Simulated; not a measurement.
# How long does CCSD(T) take for AlSnH2ClF?

AlSnH2ClF (SMILES [F][AlH-]([Cl])[SnH]) has 6 atoms, and is taken here with a charge of −1 and with spin multiplicity 3, which need not be its ground state. A run at the CCSD(T)/def2-SVPD level (122 basis functions) finished in 60 s, on 2 threads of an Intel Xeon Platinum 8375C (Ice Lake). Every run below took under five minutes.

Neighbour distances include: Al–Sn 2.76 Å, Al–Cl 2.21 Å, Al–F 1.71 Å, Sn–H 1.77 Å. Single points, run with an electronic-structure code. Settings: unrestricted; core potential. Hardware for each run: 2 threads of an Intel Xeon Platinum 8375C (Ice Lake).

| Method | Basis | Energy (hartree) | Correlation energy (hartree) | Wall time | Notes |
| --- | --- | --- | --- | --- | --- |
| PBE0 | def2-TZVPD (203 functions) | −1017.88497 | – | 12 s | also forces |
| MP2 | def2-TZVPPD (229 functions) | −1016.47636 | −0.83446 | 11 s | 15 frozen orbitals |
| CCSD(T) | def2-SVPD (122 functions) | −1015.84435 | −0.56219 | 60 s | 15 frozen orbitals |

No ratio to PBE0/def2-TZVPD is drawn for MP2/def2-TZVPPD or CCSD(T)/def2-SVPD, since the runs differ in settings.

Another geometry was used too. Neighbour distances include: Al–Sn 2.70 Å, Al–Cl 2.10 Å, Al–F 1.69 Å, Sn–H 1.80 Å. Single point, run with an electronic-structure code. Settings: def2-SVPD (122 functions); unrestricted; no search from other starts; core potential. r²SCAN-D4 took 5.7 s on 2 threads of an Intel Xeon Platinum 8375C (Ice Lake). Result: energy −1017.86262 hartree.

The CCSD(T)/def2-SVPD run was launched with `dft run input.yaml --threads 2 --pin off --max-ram 4350MiB --events-out events.jsonl --progress --plain --runs-dir runs`.

Times are wall-clock times, each measured once on a host shared with other jobs, which makes it rough. The times of the program are those of a development build of December 2026. Unless noted, its times include a search for a lower state from other starts. The results hold for the settings shown, and need not be converged.
